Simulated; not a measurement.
How long does MP2 take for B4H8O10?

B4H8O10 has 22 atoms, and is taken here as neutral and with spin multiplicity 1. A run at the MP2/def2-SVP level (236 basis functions) finished in 6.5 s, on 4 threads of an Arm Neoverse V2, building on an earlier run. Every run below took under a minute.

Neighbour distances: B–O 1.36 to 1.41 Å, O–H 0.97 to 0.99 Å. No bond of normal length joins B3H5O7 and BH3O3, which come within 1.89 Å. Single points, computed with an electronic-structure code. Settings: no search from other starts; started from an earlier run. Hardware for each run: 4 threads of an Arm Neoverse V2.

Method     Basis                      Energy (hartree)  Correlation energy (hartree)  HOMO–LUMO gap (eV)  Dipole (D)  Wall time  Notes
PBE-D4     def2-TZVP (482 functions)  −856.54742        –                             5.79                –           10 s
revPBE-D4  def2-TZVP (482 functions)  −857.23422        –                             5.82                –           9.5 s
r²SCAN-D4  def2-TZVP (482 functions)  −857.06856        –                             6.87                –           18 s
HF         def2-TZVP (482 functions)  −853.07525        –                             15.47               8.07        33 s       also forces
PBE0-D4    def2-TZVP (482 functions)  −856.56113        –                             8.38                –           22 s
MP2        def2-SVP (236 functions)   −854.22567        −2.17105                      –                   –           6.5 s      14 frozen orbitals

No ratio to PBE-D4/def2-TZVP is drawn for r²SCAN-D4/def2-TZVP, PBE0-D4/def2-TZVP or MP2/def2-SVP, because of different settings or a start from an earlier run.

The MP2/def2-SVP run was launched with:
    dft run in.yaml --threads 4 --pin off --events-out ev --progress --plain --max-ram 6963MiB

Times are wall-clock times, each measured once on a shared host, where other jobs can slow it. The program was a development build of December 2026, and later builds may differ in speed. Results belong to these settings; their convergence is not shown here.
